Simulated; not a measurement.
# What r²SCAN and CCSD(T) cost for C4H6BNS

C4H6BNS (SMILES Bc1ccc(N)s1) has 13 atoms, and is taken here as neutral and with spin multiplicity 1. A run at the CCSD(T)/def2-SVP level (132 basis functions) needed 18 s, on 2 threads of an Intel Xeon Platinum 8375C (Ice Lake).

Neighbour distances include: C–S 1.74 to 1.77 Å, C–N 1.37 Å, C–C 1.40 Å, B–C 1.51 Å. Single points, computed with an electronic-structure code. Hardware for each run: 2 threads of an Intel Xeon Platinum 8375C (Ice Lake).

| Method | Basis | Energy (hartree) | Correlation energy (hartree) | Wall time | Notes |
| --- | --- | --- | --- | --- | --- |
| MP2 | def2-TZVPP (312 functions) | −632.82217 | −1.11652 | 9.6 s | 11 frozen orbitals |
| CCSD(T) | def2-SVP (132 functions) | −632.29766 | −0.99301 | 18 s | 11 frozen orbitals |

No ratio is drawn from the two times, since the runs differ in settings.

Another geometry was used too. Neighbour distances include: C–S 1.73 to 1.77 Å, C–N 1.37 Å, C–C 1.38 to 1.40 Å, B–C 1.51 Å. Single point, computed with an electronic-structure code. Settings: def2-SVP (132 functions); no search from other starts. r²SCAN-D4 took 2.3 s on 2 threads of an Intel Xeon Platinum 8375C (Ice Lake). Result: energy −633.35259 hartree, HOMO–LUMO gap 3.30 eV.

The CCSD(T)/def2-SVP run was launched with `dft run input.yaml --threads 2 --pin off --max-ram 5220MiB --events-out events.jsonl --progress --plain --runs-dir runs`.

Times are wall-clock times, each measured once on a host shared with other jobs, which makes it rough. The times of the program are those of a development build of December 2026. Unless noted, its times include a search for a lower state from other starts. Results belong to these settings; their convergence is not shown here.
